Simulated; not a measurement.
# Ge2H6ClF: results and run times by method

Ge2H6ClF has 10 atoms, and is taken here as neutral and with spin multiplicity 1. A geometry optimisation at the PBE0-D4/def2-mTZVP level (131 basis functions) took 61 s, on 4 threads of an Arm Neoverse V1. Every run below took under five minutes.

Neighbour distances at the start include: Ge–Ge 2.43 Å, Ge–Cl 2.16 Å, Ge–F 1.71 Å, Ge–H 1.53 to 1.54 Å. No bond of normal length joins Ge2H4ClF and H2, which come within 2.13 Å. Geometry optimisation, computed with an electronic-structure code. Settings: def2-mTZVP (131 functions). PBE0-D4 took 61 s on 4 threads of an Arm Neoverse V1. Result: energy −4716.98052 hartree, dipole 3.02 D.

Neighbour distances at the start include: Ge–Ge 2.44 Å, Ge–Cl 2.21 Å, Ge–F 1.76 Å, Ge–H 1.54 to 1.56 Å. No bond of normal length joins Ge2H4ClF and H2, which come within 2.37 Å. Geometry optimisation, computed with an electronic-structure code. Settings: def2-SVP (126 functions). PBE-D4 took 18 s on 4 threads of an AMD EPYC 9R45 (Zen 5). Result: energy −4716.03446 hartree, dipole 2.56 D.

The PBE0-D4/def2-mTZVP run was launched with `dft run input.yaml --threads 4 --pin off --max-ram 5120MiB --backend cpu --events-out ev --progress --plain --runs-dir out`.

Times are wall-clock times, each measured once on a shared host, where other jobs can slow it. The program was a development build of December 2026, and later builds may differ in speed. Unless noted, its times include a search for a lower state from other starts. Results belong to these settings; their convergence is not shown here.
